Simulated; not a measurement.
# LiAl2 at 11 levels of theory: results, times and hardware

LiAl2 has 3 atoms, and is taken here as neutral and with spin multiplicity 4, which need not be its ground state. A run at the CCSD(T)/def2-TZVPP level (103 basis functions) finished in 2.6 s, on 4 threads of an Arm Neoverse V2, building on an earlier run. Every run below took under ten seconds.

Neighbour distances: Al–Al 2.61 Å, Li–Al 2.69 Å. Single points, run with an electronic-structure code. Settings: unrestricted. Each run used 4 threads of an Arm Neoverse V2.

| Method | Basis | Energy (hartree) | Correlation energy (hartree) | Wall time | Notes |
| --- | --- | --- | --- | --- | --- |
| PBE-D4 | def2-TZVP (88 functions) | −492.03427 | – | 0.65 s | no search from other starts; started from an earlier run |
| revPBE-D4 | def2-TZVP (88 functions) | −492.22673 | – | 0.75 s | no search from other starts; started from an earlier run |
| B97M-V | def2-TZVP (88 functions) | −492.22197 | – | 2.0 s | no search from other starts; started from an earlier run |
| r²SCAN-D4 | def2-TZVP (88 functions) | −492.25929 | – | 1.6 s | no search from other starts; started from an earlier run |
| HF | 6-31G (35 functions) | −491.18464 | – | 0.10 s | no search from other starts |
| HSE06-D4 | def2-TZVP (88 functions) | −492.06453 | – | 1.3 s | no search from other starts; started from an earlier run |
| PBE0-D4 | def2-TZVP (88 functions) | −492.07686 | – | 1.1 s | started from an earlier run |
| r²SCAN0-D4 | def2-TZVP (88 functions) | −492.24864 | – | 1.9 s | no search from other starts; started from an earlier run |
| MP2 | def2-TZVP (88 functions) | −491.38180 | −0.14442 | 0.45 s | 10 frozen orbitals; no search from other starts; started from an earlier run |
| RPA@PBE | def2-TZVP (88 functions) | −491.53349 | −0.31958 | 0.90 s | 10 frozen orbitals; no search from other starts; started from an earlier run |
| CCSD(T) | def2-TZVPP (103 functions) | −491.42432 | −0.18645 | 2.6 s | 10 frozen orbitals; no search from other starts; started from an earlier run |

No ratio to PBE-D4/def2-TZVP is drawn for the higher levels, because of different settings or a start from an earlier run.

The CCSD(T)/def2-TZVPP run was launched with `dft run in.yaml --threads 4 --pin off --events-out ev --progress --plain --max-ram 3916MiB`.

Each time is the wall time of a single run on a host shared with other jobs, which makes it rough. The times of the program are those of a development build of December 2026. Unless noted, its times include a search for a lower state from other starts. The results hold for the settings shown, and need not be converged.
